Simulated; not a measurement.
C7H9Cl at 3 levels of theory: results, times and hardware

C7H9Cl (SMILES ClC1=CCCC=CC1) has 17 atoms, and is taken here as neutral and with spin multiplicity 1. A run at the CCSD(T)/def2-SVP level (161 basis functions) took 61 s, on 4 threads of an Arm Neoverse V1.

Neighbour distances: C–Cl 1.76 Å, C–C 1.34 to 1.53 Å, C–H 1.09 to 1.11 Å. Single points, computed with an electronic-structure code. Each run used 4 threads of an Arm Neoverse V1.

Method   Basis                       Energy (hartree)  Correlation energy (hartree)  Wall time  Notes
MP2      def2-TZVPP (385 functions)  −731.21515        −1.33236                      18 s       12 frozen orbitals
CCSD(T)  def2-SVP (161 functions)    −730.62745        −1.19560                      61 s       12 frozen orbitals

No cost ratio is given, since the runs differ in settings.

Another geometry was used too. Neighbour distances: C–Cl 1.75 Å, C–C 1.32 to 1.53 Å, C–H 1.08 to 1.10 Å. Single point, run with an electronic-structure code. Settings: def2-SVP (161 functions); no search from other starts. r²SCAN-D4 took 2.6 s on 4 threads of an Arm Neoverse V1. Result: energy −731.78522 hartree.

The CCSD(T)/def2-SVP run was launched with:
    dft run input.yaml --threads 4 --pin off --max-ram 7830MiB --events-out events.jsonl --progress --plain --runs-dir runs

Times are wall-clock times, each measured once on a shared host, where other jobs can slow it. The program was a development build of December 2026, and later builds may differ in speed. Unless noted, its times include a search for a lower state from other starts. The results hold for the settings shown, and need not be converged.
